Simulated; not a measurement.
# Cs3 at 9 levels of theory: results, times and hardware

Cs3 has 3 atoms, and is taken here with a charge of −1 and with spin multiplicity 5, which need not be its ground state. A run at the CCSD(T)/def2-TZVPPD level (117 basis functions) took 33 s, on 4 threads of an Intel Xeon at 2.5 GHz, building on an earlier run.

Neighbour distances: Cs–Cs 5.67 Å. Single points, computed with an electronic-structure code. Settings: unrestricted; core potential; started from an earlier run. Each one ran with 4 threads of an Intel Xeon at 2.5 GHz.

| Method | Basis | Energy (hartree) | Correlation energy (hartree) | Wall time | Notes |
| --- | --- | --- | --- | --- | --- |
| PBE | def2-TZVPD (96 functions) | −60.45606 | – | 51 s | no search from other starts |
| revPBE | def2-TZVPD (96 functions) | −60.53169 | – | 22 s | no search from other starts |
| r²SCAN | def2-TZVPD (96 functions) | −60.46312 | – | 43 s | no search from other starts |
| LC-ωPBE | def2-TZVPD (96 functions) | −60.50114 | – | 15 s | no search from other starts |
| PBE0 | def2-TZVPD (96 functions) | −60.43496 | – | 97 s |  |
| PBE-QIDH | def2-TZVPD (96 functions) | −60.25131 | – | 21 s | no frozen orbitals; no search from other starts |
| MP2 | def2-TZVPD (96 functions) | −59.88754 | −0.31411 | 3.9 s | no frozen orbitals; no search from other starts |
| RPA@PBE | def2-TZVPD (96 functions) | −60.08742 | −0.53313 | 46 s | no frozen orbitals; no search from other starts |
| CCSD(T) | def2-TZVPPD (117 functions) | −60.05303 | −0.47952 | 33 s | no frozen orbitals; no search from other starts |

No ratio to PBE/def2-TZVPD is drawn for the higher levels, because of different settings or a start from an earlier run. The highest filled level lies above zero in at least one run, where the extra charge is then held only by the finite basis. The T1 diagnostic reaches 0.046, so coupled cluster is less dependable here than usual.

The CCSD(T)/def2-TZVPPD run was launched with `dft run in.yaml --threads 4 --pin off --events-out ev --progress --plain --max-ram 3916MiB`.

Times are wall-clock times, each measured once on a shared host, where other jobs can slow it. The program was a development build of December 2026, and later builds may differ in speed. Unless noted, its times include a search for a lower state from other starts. The results hold for the settings shown, and need not be converged.
